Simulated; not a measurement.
# AlBSiH4 at 2 levels of theory: results, times and hardware

AlBSiH4 has 7 atoms, and is taken here as neutral and with spin multiplicity 1. A geometry optimisation at the PBE0-D4/def2-TZVP level (129 basis functions) took 35 s, on 2 threads of an Arm Neoverse V2. Every run below took under a minute.

Neighbour distances at the start include: B–Si 1.86 Å, Al–B 1.97 Å, Si–H 1.49 to 1.50 Å, Al–H 1.66 Å. Geometry optimisations, run with an electronic-structure code.

| Method | Basis | Energy (hartree) | Dipole (D) | Wall time | Hardware |
| --- | --- | --- | --- | --- | --- |
| PBE-D4 | def2-SVP (70 functions) | −558.57693 | 1.39 | 49 s | 1 thread, AMD EPYC (Zen 3) |
| PBE0-D4 | def2-TZVP (129 functions) | −558.84756 | 1.45 | 35 s | 2 threads, Arm Neoverse V2 |

No cost ratio is given, since the runs differ in hardware and settings.

The PBE0-D4/def2-TZVP run was launched with `dft run in.yaml --threads 2 --pin off --events-out ev --progress --plain --max-ram 4352MiB`.

Each time is the wall time of a single run on a shared host, where other jobs can slow it. The times of the program are those of a development build of December 2026. Unless noted, its times include a search for a lower state from other starts. Results belong to these settings; their convergence is not shown here.
